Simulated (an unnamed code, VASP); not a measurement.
# HfTl2Sb2 at 2 levels of theory: results, times and hardware

The system is a crystal of composition HfTl2Sb2. A relaxation of cell and atoms at the r²SCAN+rVV10 level (5 atoms, 8×8×8 k mesh) took 7.5 min in the unnamed code, on 2 threads of an Intel Xeon at 2.5 GHz (Skylake/Cascade Lake).

Starting cell: 5 atoms, space group I4/mmm, edges of 9.029 Å, angles of 154.4°, 154.4° and 36.5°, 27.49 Å³ per atom. Relaxation of cell and atoms, computed with the unnamed code. Further output: fields on a grid. Settings: plane waves to 500 eV with PAW; an 8×8×8 k mesh; no spin polarisation. r²SCAN+rVV10 took 7.5 min on 2 threads of an Intel Xeon at 2.5 GHz (Skylake/Cascade Lake). Result: relaxed volume 28.17 Å³/atom, no gap.

Starting cell: 5 atoms, space group I4/mmm, edges of 6.946 Å, angles of 138.4°, 138.4° and 60.3°, 29.27 Å³ per atom. Relaxation of cell and atoms, run with VASP 6.6.1. Settings: plane waves to 500 eV with PAW (Hf_pv, Sb, Tl_d); a 6×6×6 k mesh; no spin polarisation; PBEsol, with 1 MPI rank on an AMD EPYC (Zen 5). Result: relaxed volume 27.91 Å³/atom, no gap.

The r²SCAN+rVV10 run was launched with `dft run input.yaml --threads 2 --pin off --max-ram 2211MiB --backend cpu --events-out ev --progress --plain --runs-dir out`.

Times are wall-clock times, each measured once on a shared host, where other jobs can slow it. The unnamed code was a development build of December 2026, and later builds may differ in speed. Results belong to these settings; their convergence is not shown here.
